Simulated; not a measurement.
# The cost of calculations on NbS

NbS has 2 atoms, and is taken here with a charge of +1 and with spin multiplicity 5, which need not be its ground state. A run at the RPA@PBE/def2-TZVPP level (98 basis functions) needed 16 s, on one NVIDIA H100 GPU and 2 threads of an AMD EPYC 7R13 (Zen 3).

Neighbour distances: Nb–S 2.38 Å. Single points, computed with an electronic-structure code. Settings: def2-TZVPP (98 functions); unrestricted; core potential.

| Method | Energy (hartree) | Correlation energy (hartree) | Wall time | Hardware | Notes |
| --- | --- | --- | --- | --- | --- |
| PBE | −454.64247 | – | 28 s | 1 × NVIDIA H100 + 2 threads, AMD EPYC 7R13 (Zen 3) |  |
| r²SCAN | −454.80154 | – | 49 s | 1 × NVIDIA H100 + 2 threads, AMD EPYC 7R13 (Zen 3) | also forces |
| HF | −453.65583 | – | 26 s | 1 thread, AMD EPYC 7R13 (Zen 3) |  |
| B3LYP | −454.83073 | – | 15 s | 1 × NVIDIA H100 + 2 threads, AMD EPYC 7R13 (Zen 3) |  |
| r²SCAN0 | −454.75868 | – | 11 s | 1 × NVIDIA H100 + 2 threads, AMD EPYC 7R13 (Zen 3) |  |
| ωB97M-V | −454.68382 | – | 21 s | 1 × NVIDIA H100 + 2 threads, AMD EPYC 7R13 (Zen 3) | also forces |
| B2PLYP | −454.50316 | – | 14 s | 1 × NVIDIA H100 + 2 threads, AMD EPYC 7R13 (Zen 3) | 9 frozen orbitals |
| RPA@PBE | −454.03338 | −0.42147 | 16 s | 1 × NVIDIA H100 + 2 threads, AMD EPYC 7R13 (Zen 3) | 9 frozen orbitals |

No ratio to PBE is drawn for the higher levels, because of different settings or searches for a lower state.

The RPA@PBE run was launched with `dft run in.yaml --threads 2 --pin off --events-out ev --progress --plain --max-ram 15360MiB --backend cuda --devices 0, --max-vram 18GiB`.

Times are wall-clock times, each measured once on a host shared with other jobs, which makes it rough. Other jobs may have used the GPU too. The times of the program are those of a development build of December 2026. Unless noted, its times include a search for a lower state from other starts. The results hold for the settings shown, and need not be converged.
